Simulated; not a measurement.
# What PBE and HSE06 cost for Ru2Al3

Ru2Al3 has 5 atoms, and is taken here with a charge of −1 and with spin multiplicity 5, which need not be its ground state. A run at the HSE06-D4/def2-TZVPD level (209 basis functions) took 11 s, on 4 threads of an Arm Neoverse V1, building on an earlier run. Every run below took under a minute.

Neighbour distances: Ru–Ru 2.56 Å, Ru–Al 2.42 Å. Single points, computed with an electronic-structure code. Settings: def2-TZVPD (209 functions); unrestricted; no search from other starts; core potential; started from an earlier run. Each one ran with 4 threads of an Arm Neoverse V1.
- PBE-D4: 6.0 s; energy −916.94820 hartree
- r²SCAN-D4: 17 s; energy −917.26139 hartree
- HSE06-D4: 11 s; energy −916.85887 hartree
- LC-ωPBE: 38 s; energy −916.89273 hartree
- PBE0-D4: 12 s; energy −916.87499 hartree

No ratio to PBE-D4 is drawn for the higher levels, because of a start from an earlier run. The highest filled level lies above zero in at least one run, where the extra charge is then held only by the finite basis. ⟨S²⟩ of the unrestricted determinant reaches 6.49, against 6.00 for a pure spin state.

The HSE06-D4 run was launched with `dft run in.yaml --threads 4 --pin off --events-out ev --progress --plain --max-ram 4787MiB`.

Each time is the wall time of a single run on a shared host, where other jobs can slow it. The times of the program are those of a development build of December 2026. Results belong to these settings; their convergence is not shown here.
